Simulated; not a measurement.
# The cost of calculations on C6H5OP

C6H5OP (SMILES C#Cc1coc(C)p1) has 13 atoms, and is taken here as neutral and with spin multiplicity 1. A run at the r²SCAN-D4/def2-SVP level (141 basis functions) took 0.91 s, on 4 threads of an Intel Xeon 6975P-C (Granite Rapids).

Neighbour distances: C–P 1.72 to 1.79 Å, C–O 1.33 to 1.34 Å, C–C 1.20 to 1.49 Å, C–H 1.05 to 1.09 Å. Single points, computed with an electronic-structure code. Each one ran with 4 threads of an Intel Xeon 6975P-C (Granite Rapids).

| Method | Basis | Energy (hartree) | Wall time | Notes |
| --- | --- | --- | --- | --- |
| r²SCAN-D4 | def2-SVP (141 functions) | −647.60111 | 0.91 s | no search from other starts |
| HF | STO-3G (49 functions) | −637.99500 | 0.16 s |  |

No cost ratio is given, since the runs differ in settings.

The r²SCAN-D4/def2-SVP run was launched with `dft run input.yaml --threads 4 --pin off --max-ram 7830MiB --events-out events.jsonl --progress --plain --runs-dir runs`.

Each time is the wall time of a single run on a shared host, where other jobs can slow it. The program was a development build of December 2026, and later builds may differ in speed. Unless noted, its times include a search for a lower state from other starts. The results hold for the settings shown, and need not be converged.
